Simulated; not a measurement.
# The cost of calculations on C2H5ClSi

C2H5ClSi (SMILES Cl[SiH]1CC1) has 9 atoms, and is taken here as neutral and with spin multiplicity 1. A run at the CCSD(T)/def2-TZVPP level (216 basis functions) took 88 s, on 2 threads of an Arm Neoverse V1.

Neighbour distances include: Si–Cl 2.04 Å, Si–C 1.83 Å, C–C 1.56 Å, Si–H 1.47 Å. Single points, run with an electronic-structure code. Hardware for each run: 2 threads of an Arm Neoverse V1.

| Method | Basis | Energy (hartree) | Correlation energy (hartree) | HOMO–LUMO gap (eV) | Dipole (D) | Wall time | Notes |
| --- | --- | --- | --- | --- | --- | --- | --- |
| BLYP-D4 | def2-TZVPP (216 functions) | −828.93887 | – | 5.36 | – | 2.8 s |  |
| revPBE-D4 | def2-TZVPP (216 functions) | −828.83101 | – | 5.42 | – | 2.9 s |  |
| B97M-V | def2-TZVPP (216 functions) | −828.79094 | – | 5.99 | – | 13 s |  |
| r²SCAN-D4 | def2-TZVPP (216 functions) | −828.87527 | – | 5.99 | 1.27 | 7.0 s | also forces |
| HSE06-D4 | def2-TZVPP (216 functions) | −828.59483 | – | 6.72 | – | 4.6 s |  |
| PBE0-D4 | def2-TZVPP (216 functions) | −828.61451 | – | 7.50 | – | 4.1 s |  |
| ωB97X-V | def2-TZVPP (216 functions) | −828.84258 | – | 11.86 | – | 11 s |  |
| B2PLYP | def2-TZVPP (216 functions) | −828.65019 | – | – | – | 7.0 s | 12 frozen orbitals |
| MP2 | def2-QZVPP (404 functions) | −827.86447 | −0.69928 | – | – | 24 s | 12 frozen orbitals |
| RPA@PBE | def2-TZVPP (216 functions) | −828.19295 | −1.09805 | – | – | 6.5 s | 12 frozen orbitals |
| CCSD(T) | def2-TZVPP (216 functions) | −827.86486 | −0.72513 | – | – | 88 s | 12 frozen orbitals |

With matching settings and hardware, B2PLYP/def2-TZVPP took about 2.5 times as long as BLYP-D4/def2-TZVPP, RPA@PBE/def2-TZVPP about 2.3 times and CCSD(T)/def2-TZVPP about 31 times. No ratio to BLYP-D4/def2-TZVPP is drawn for r²SCAN-D4/def2-TZVPP or MP2/def2-QZVPP, since the runs differ in settings.

The CCSD(T)/def2-TZVPP run was launched with `dft run in.yaml --threads 2 --pin off --events-out ev --progress --plain --max-ram 4352MiB`.

Times are wall-clock times, each measured once on a shared host, where other jobs can slow it. The program was a development build of December 2026, and later builds may differ in speed. Unless noted, its times include a search for a lower state from other starts. The results hold for the settings shown, and need not be converged.
